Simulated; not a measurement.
# Timings for C5H12NP: r²SCAN, CCSD(T) and more

C5H12NP (SMILES CC1CCP(N)C1) has 19 atoms, and is taken here as neutral and with spin multiplicity 1. A run at the CCSD(T)/def2-SVP level (162 basis functions) took 68 s, on 4 threads of an Arm Neoverse V1.

Neighbour distances include: P–N 1.73 Å, C–P 1.87 to 1.91 Å, C–C 1.53 to 1.54 Å, N–H 1.02 Å. Single points, computed with an electronic-structure code. Hardware for each run: 4 threads of an Arm Neoverse V1.

| Method | Basis | Energy (hartree) | Correlation energy (hartree) | Wall time | Notes |
| --- | --- | --- | --- | --- | --- |
| MP2 | def2-TZVPP (396 functions) | −592.86779 | −1.23337 | 23 s | 11 frozen orbitals |
| CCSD(T) | def2-SVP (162 functions) | −592.35139 | −1.11809 | 68 s | 11 frozen orbitals |

No cost ratio is given, since the runs differ in settings.

Another geometry was used too. Neighbour distances include: P–N 1.73 Å, C–P 1.86 to 1.87 Å, C–C 1.52 to 1.53 Å, N–H 1.02 Å. Single point, run with an electronic-structure code. Settings: def2-SVP (162 functions); no search from other starts. r²SCAN-D4 took 3.0 s on 4 threads of an Arm Neoverse V1. Result: energy −593.40006 hartree.

The CCSD(T)/def2-SVP run was launched with `dft run input.yaml --threads 4 --pin off --max-ram 7830MiB --events-out events.jsonl --progress --plain --runs-dir runs`.

Each time is the wall time of a single run on a shared host, where other jobs can slow it. The times of the program are those of a development build of December 2026. Unless noted, its times include a search for a lower state from other starts. The results hold for the settings shown, and need not be converged.
